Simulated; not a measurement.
# Ge2P4Te: results and run times by method

The system is a crystal of composition Ge2P4Te. A relaxation of cell and atoms at the r²SCAN+rVV10 level (7 atoms, 4×6×4 k mesh) finished in 3.0 min, on 4 threads of an Arm Neoverse V2. Every run below took under five minutes.

Starting cell: 7 atoms, space group Pm, edges of 5.717, 3.517 and 8.026 Å, angles of 90°, 67.2° and 90°, 21.24 Å³ per atom. Relaxation of cell and atoms, run with an electronic-structure code. Settings: plane waves to 500 eV with PAW; a 4×6×4 k mesh; no spin polarisation. r²SCAN+rVV10 took 3.0 min on 4 threads of an Arm Neoverse V2. Result: relaxed volume 22.06 Å³/atom, no gap.

Starting cell: 7 atoms, space group P1, edges of 5.661, 3.511 and 8.023 Å, angles of 89.9°, 68.3° and 90.1°, 21.17 Å³ per atom. Relaxation of cell and atoms, computed with an electronic-structure code. Settings: plane waves to 420 eV with PAW; a 4×6×2 k mesh; no spin polarisation. PBEsol took 57 s on 4 threads of an Arm Neoverse V2. Result: relaxed volume 21.59 Å³/atom, no gap.

The r²SCAN+rVV10 run was launched with `dft run input.yaml --threads 4 --pin off --max-ram 4608MiB --backend cpu --events-out ev --progress --plain --runs-dir out`.

Times are wall-clock times, each measured once on a host shared with other jobs, which makes it rough. The program was a development build of December 2026, and later builds may differ in speed. The results hold for the settings shown, and need not be converged.
